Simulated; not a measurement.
The cost of calculations on CH5ClGeNO

CH5ClGeNO (SMILES C[O][Ge]([NH2])[Cl]) has 10 atoms, and is taken here as neutral and with spin multiplicity 2. A run at the CCSD(T)/def2-TZVPP level (253 basis functions) finished in 25 s, on one NVIDIA H100 GPU and 2 threads of an AMD EPYC 7R13 (Zen 3). Every run below took under a minute.

Neighbour distances include: Ge–Cl 2.18 Å, Ge–O 1.77 Å, Ge–N 1.83 Å, C–O 1.41 Å. Single points, computed with an electronic-structure code. Settings: unrestricted.

Method     Basis                       Energy (hartree)  Correlation energy (hartree)  Dipole (D)  Wall time  Hardware                                            Notes
PBE-D4     def2-TZVPP (253 functions)  −2707.73489       –                             2.22        6.0 s      2 threads, AMD EPYC 7R13 (Zen 3)                    also forces
r²SCAN-D4  def2-TZVPP (253 functions)  −2708.30261       –                             2.29        14 s       2 threads, AMD EPYC 7R13 (Zen 3)                    also forces
B3LYP-D4   def2-TZVPP (253 functions)  −2708.50565       –                             2.30        13 s       2 threads, AMD EPYC 7R13 (Zen 3)                    also forces
PBE0-D4    def2-TZVPP (253 functions)  −2707.82872       –                             –           12 s       2 threads, AMD EPYC 7R13 (Zen 3)
ωB97M-V    def2-TZVPP (253 functions)  −2708.22271       –                             2.35        31 s       2 threads, AMD EPYC 7R13 (Zen 3)                    also forces
B2PLYP     def2-TZVPP (253 functions)  −2707.80158       –                             –           15 s       2 threads, AMD EPYC 7R13 (Zen 3)                    17 frozen orbitals
MP2        def2-QZVPP (480 functions)  −2706.53353       −1.37228                      –           7.0 s      1 × NVIDIA H100 + 2 threads, AMD EPYC 7R13 (Zen 3)  17 frozen orbitals
CCSD(T)    def2-TZVPP (253 functions)  −2706.21932       −1.12125                      –           25 s       1 × NVIDIA H100 + 2 threads, AMD EPYC 7R13 (Zen 3)  17 frozen orbitals

No ratio to PBE-D4/def2-TZVPP is drawn for the higher levels, because of different hardware or settings or searches for a lower state.

Neighbour distances at the start include: Ge–Cl 2.20 Å, Ge–O 1.82 Å, Ge–N 1.87 Å, C–O 1.40 Å. Geometry optimisation, computed with an electronic-structure code. Settings: def2-TZVP (208 functions); unrestricted. PBE0-D4 took 53 s on one NVIDIA H100 GPU and 2 threads of an AMD EPYC 7R13 (Zen 3). Result: energy −2707.82583 hartree, dipole 2.34 D.

The CCSD(T)/def2-TZVPP run was launched with:
    dft run in.yaml --threads 2 --pin off --events-out ev --progress --plain --max-ram 22528MiB --backend cuda --devices 0, --max-vram 18GiB

Each time is the wall time of a single run on a shared host, where other jobs can slow it. Other jobs may have used the GPU too. The program was a development build of December 2026, and later builds may differ in speed. Unless noted, its times include a search for a lower state from other starts. Results belong to these settings; their convergence is not shown here.
